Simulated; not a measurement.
# Timings for CaGeP2: PBE, HSE06 and more

The system is a crystal of composition CaGeP2. A run at the HSE06 level (8 atoms, 4×2×4 k mesh) needed 46 s, on one NVIDIA H100 GPU and 2 threads of an AMD EPYC 7R13 (Zen 3). Every run below took under five minutes.

Cell: 8 atoms, space group Pmn2_1, edges of 3.953, 10.017 and 4.516 Å, angles of 90°, 22.35 Å³ per atom. Single points with forces, stress and bands on a path, computed with an electronic-structure code. Settings: no spin polarisation.

| Method | Basis | k mesh | Gap (eV) | Pressure (GPa) | Largest force (eV/Å) | Wall time | Hardware | Notes |
| --- | --- | --- | --- | --- | --- | --- | --- | --- |
| PBE | PAW, 420 eV | 6×4×6 | none | 1.3 | 0.268 | 41 s | 2 threads, AMD EPYC 7R13 (Zen 3) | also fields on a grid |
| r²SCAN | PAW, 500 eV | 6×4×6 | 0.10 | 0.0 | 0.004 | 38 s | 2 threads, AMD EPYC 7R13 (Zen 3) |  |
| HSE06 | PAW, 420 eV | 4×2×4 | 0.48 | −0.2 | 0.065 | 46 s | 1 × NVIDIA H100 + 2 threads, AMD EPYC 7R13 (Zen 3) |  |

No ratio to PBE is drawn for r²SCAN or HSE06, since the runs differ in hardware or settings.

Starting cell: 8 atoms, space group Pmn2_1, edges of 3.975, 10.107 and 4.513 Å, angles of 90°, 22.67 Å³ per atom. Relaxation of cell and atoms, run with an electronic-structure code. Settings: plane waves to 500 eV with PAW; a 6×2×6 k mesh; no spin polarisation. r²SCAN took 97 s on 2 threads of an AMD EPYC 7R13 (Zen 3). Result: relaxed volume 22.35 Å³/atom, gap 0.10 eV.

The r²SCAN (relaxation) run was launched with `dft run input.yaml --threads 2 --pin off --max-ram 29491MiB --backend cpu --events-out ev --progress --plain --runs-dir out`.

Times are wall-clock times, each measured once on a host shared with other jobs, which makes it rough. Other jobs may have used the GPU too. The times of the program are those of a development build of December 2026. Gaps are read on the k mesh, which can miss the band edges. The results hold for the settings shown, and need not be converged.
